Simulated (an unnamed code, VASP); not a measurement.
The cost of calculations on ThB2O5

The system is a periodic cell of composition ThB2O5. A run at the r²SCAN level (32 atoms, 4×4×3 k mesh) finished in 13 min in VASP, on one NVIDIA H100 GPU and 4 MPI ranks on an AMD EPYC 7R13 (Zen 3).

Cell: 32 atoms, space group C2/c, edges of 6.734, 6.734 and 10.263 Å, angles of 99.8°, 99.8° and 62°, 12.58 Å³ per atom. Single point with forces, stress and field gradients, computed with VASP 6.6.1. Settings: plane waves to 800 eV with PAW (B, O, Th); a 4×4×3 k mesh; no spin polarisation. r²SCAN took 13 min on one NVIDIA H100 GPU and 4 MPI ranks on an AMD EPYC 7R13 (Zen 3). Result: gap 5.58 eV, pressure 0.3 GPa, largest force 0.266 eV/Å.

The time of r²SCAN includes a first step with PBE, which took 5.2 min. A busy host probably lengthened the run of r²SCAN.

Starting cell: 32 atoms, space group C2/c, edges of 6.734, 6.734 and 10.263 Å, angles of 99.8°, 99.8° and 62°, 12.58 Å³ per atom. Relaxation of the atoms, computed with the unnamed code. Further output: populations and field gradients. Settings: plane waves to 420 eV with PAW; a 4×4×3 k mesh; no spin polarisation; PBE. Result: gap 4.96 eV.

Each step of the r²SCAN run was launched with:
    mpirun -np 4 vasp_std > vasp.out

Each time is the wall time of a single run on a shared host, where other jobs can slow it. Other jobs may have used the GPU too. Gaps are read on the k mesh, which can miss the band edges. The results hold for the settings shown, and need not be converged.
